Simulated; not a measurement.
# MgAlSiH5 at 6 levels of theory: results, times and hardware

MgAlSiH5 has 8 atoms, and is taken here as neutral and with spin multiplicity 1. A run at the CCSD(T)/def2-TZVPP level (186 basis functions) took 57 s, on 2 threads of an Arm Neoverse V1.

Neighbour distances: Mg–Si 2.59 Å, Mg–Al 2.74 Å, Si–H 1.50 Å, Al–H 1.60 Å. Single points, run with an electronic-structure code. Settings: def2-TZVPP (186 functions). Each one ran with 2 threads of an Arm Neoverse V1.
- PBE-D4: 2.1 s; energy −734.55957 hartree
- r²SCAN-D4: 4.7 s; energy −734.89084 hartree
- B3LYP-D4: 3.1 s; energy −735.06103 hartree
- PBE0-D4: 3.2 s; energy −734.63531 hartree, HOMO–LUMO gap 3.70 eV
- ωB97M-V: 11 s; energy −734.90471 hartree
- CCSD(T) (11 frozen orbitals): 57 s; energy −733.82897 hartree, correlation energy −0.47527 hartree

On like hardware and at like settings, r²SCAN-D4 took about 2.2 times as long as PBE-D4, ωB97M-V about 5.2 times and CCSD(T) about 27 times.

The CCSD(T) run was launched with `dft run in.yaml --threads 2 --pin off --events-out ev --progress --plain --max-ram 4352MiB`.

Each time is the wall time of a single run on a host shared with other jobs, which makes it rough. The program was a development build of December 2026, and later builds may differ in speed. Unless noted, its times include a search for a lower state from other starts. The results hold for the settings shown, and need not be converged.
